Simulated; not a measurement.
# Timings for CHNSi2: HF and r²SCAN

CHNSi2 (SMILES C#[N+][Si]#[Si]) has 5 atoms, and is taken here with a charge of +1 and with spin multiplicity 2. A run at the r²SCAN-D4/def2-SVP level (69 basis functions) needed 16 s, on 1 thread of an Intel Xeon at 2.5 GHz (Skylake/Cascade Lake).

Neighbour distances: Si–Si 2.27 Å, Si–N 1.78 Å, C–N 1.17 Å, C–H 1.06 Å. Single points, computed with an electronic-structure code. Settings: unrestricted. Each one ran with 1 thread of an Intel Xeon at 2.5 GHz (Skylake/Cascade Lake).

| Method | Basis | Energy (hartree) | Wall time | Notes |
| --- | --- | --- | --- | --- |
| r²SCAN-D4 | def2-SVP (69 functions) | −671.66757 | 16 s | no search from other starts |
| HF | STO-3G (29 functions) | −662.62443 | 14 s |  |

No ratio is drawn from the two times, since the runs differ in settings. ⟨S²⟩ of the unrestricted determinant reaches 1.86, against 0.75 for a pure spin state. A busy host probably lengthened the run of HF/STO-3G.

The r²SCAN-D4/def2-SVP run was launched with `dft run input.yaml --threads 1 --pin off --max-ram 2610MiB --events-out events.jsonl --progress --plain --runs-dir runs`.

Each time is the wall time of a single run on a host shared with other jobs, which makes it rough. The program was a development build of December 2026, and later builds may differ in speed. Unless noted, its times include a search for a lower state from other starts. Results belong to these settings; their convergence is not shown here.
